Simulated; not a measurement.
# Cr3P3 at 3 levels of theory: results, times and hardware

Cr3P3 has 6 atoms, and is taken here with a charge of +1 and with spin multiplicity 1. A run at the PBE0-D4/def2-TZVP level (246 basis functions) finished in 54 s, on 4 threads of an Arm Neoverse V2. Every run below took under a minute.

Neighbour distances: Cr–Cr 2.63 to 2.79 Å, Cr–P 2.26 to 2.65 Å, P–P 2.14 Å. Single points, computed with an electronic-structure code. Settings: def2-TZVP (246 functions); no search from other starts. Each one ran with 4 threads of an Arm Neoverse V2.

| Method | Energy (hartree) | HOMO–LUMO gap (eV) | Wall time | Notes |
| --- | --- | --- | --- | --- |
| PBE-D4 | −4156.12907 | – | 11 s | started from an earlier run |
| r²SCAN-D4 | −4157.01673 | 0.18 | 49 s | started from an earlier run |
| PBE0-D4 | −4156.04569 | 2.52 | 54 s |  |

No ratio to PBE-D4 is drawn for r²SCAN-D4 or PBE0-D4, because of different settings or a start from an earlier run.

The PBE0-D4 run was launched with `dft run in.yaml --threads 4 --pin off --events-out ev --progress --plain --max-ram 8704MiB`.

Times are wall-clock times, each measured once on a host shared with other jobs, which makes it rough. The times of the program are those of a development build of December 2026. Results belong to these settings; their convergence is not shown here.
